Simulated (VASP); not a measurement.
# Zn5Ge2O: results and run times by method

The system is a crystal of composition Zn5Ge2O. A run at the r²SCAN level (8 atoms, 6×6×8 k mesh) took 20 min in VASP, with 1 MPI rank on an Intel Xeon.

Cell: 8 atoms, space group P4/mmm, edges of 5.618, 5.618 and 4.172 Å, angles of 90°, 16.46 Å³ per atom. Single points with forces and stress, computed with VASP 6.6.1. Settings: a 6×6×8 k mesh; no spin polarisation. Each one ran with 1 MPI rank on an Intel Xeon.

| Method | Basis | Gap (eV) | Pressure (GPa) | Largest force (eV/Å) | Wall time |
| --- | --- | --- | --- | --- | --- |
| PBE | PAW (Ge_d, O, Zn), 600 eV | none | 0.2 | 0.013 | 6.1 min |
| r²SCAN | PAW (Ge_d, O, Zn), 660 eV | none | −3.6 | 0.082 | 20 min |

No cost ratio is given, since the runs differ in settings. The time of r²SCAN includes a first step with PBE, which took 5.7 min.

Each step of the r²SCAN run was launched with `mpirun -np 1 vasp_std > vasp.out`.

Each time is the wall time of a single run on a host shared with other jobs, which makes it rough. The results hold for the settings shown, and need not be converged.
